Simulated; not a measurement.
What PBE and r²SCAN cost for Zr3Al4C6

The system is a crystal of composition Zr3Al4C6. A run at the r²SCAN level (13 atoms, 11×11×11 k mesh) needed 1.8 min, on 1 thread of an Intel Xeon 6975P-C (Granite Rapids). Every run below took under five minutes.

Cell: 13 atoms, space group R-3m, edges of 16.549 Å, angles of 11.6°, 12.34 Å³ per atom. Single points with forces, stress, populations and field gradients, run with an electronic-structure code. Settings: an 11×11×11 k mesh; no spin polarisation. Each run used 1 thread of an Intel Xeon 6975P-C (Granite Rapids).

Method  Basis        Gap (eV)  Pressure (GPa)  Largest force (eV/Å)  Wall time  Notes
PBE     PAW, 420 eV  none      −1.2            0.171                 48 s
r²SCAN  PAW, 500 eV  none      −2.5            0.274                 1.8 min    also fields on a grid

No cost ratio is given, since the runs differ in settings.

The r²SCAN run was launched with:
    dft run input.yaml --threads 1 --pin off --max-ram 2560MiB --backend cpu --events-out ev --progress --plain --runs-dir out

Each time is the wall time of a single run on a host shared with other jobs, which makes it rough. The program was a development build of December 2026, and later builds may differ in speed. The results hold for the settings shown, and need not be converged.
